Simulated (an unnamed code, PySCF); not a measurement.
# K8F8: results and run times by method

K8F8 has 16 atoms, and is taken here as neutral and with spin multiplicity 1. A geometry optimisation at the r²SCAN-D4/def2-SVP level (304 basis functions) finished in 7.3 min in the unnamed code, on 4 threads of an Arm Neoverse V1.

Neighbour distances at the start: K–K 3.45 to 4.14 Å, K–F 2.04 to 2.32 Å. Geometry optimisation, computed with the unnamed code. Settings: def2-SVP (304 functions); no search from other starts. r²SCAN-D4 took 7.3 min on 4 threads of an Arm Neoverse V1. Result: energy −5597.19510 hartree, HOMO–LUMO gap 4.92 eV, dipole 0.44 D.

Another geometry was used too. Neighbour distances: K–K 3.45 to 4.13 Å, K–F 2.04 to 2.32 Å. NMR calculation, computed with PySCF 2.14.0 (with in-house routines). Settings: pcSseg-1 (440 functions); density fitting; KT3. Result: HOMO–LUMO gap 4.27 eV.

The r²SCAN-D4/def2-SVP run was launched with `dft run in.yaml --threads 4 --pin off --events-out ev --progress --plain --max-ram 6963MiB`.

Times are wall-clock times, each measured once on a shared host, where other jobs can slow it. The unnamed code was a development build of December 2026, and later builds may differ in speed. The results hold for the settings shown, and need not be converged.
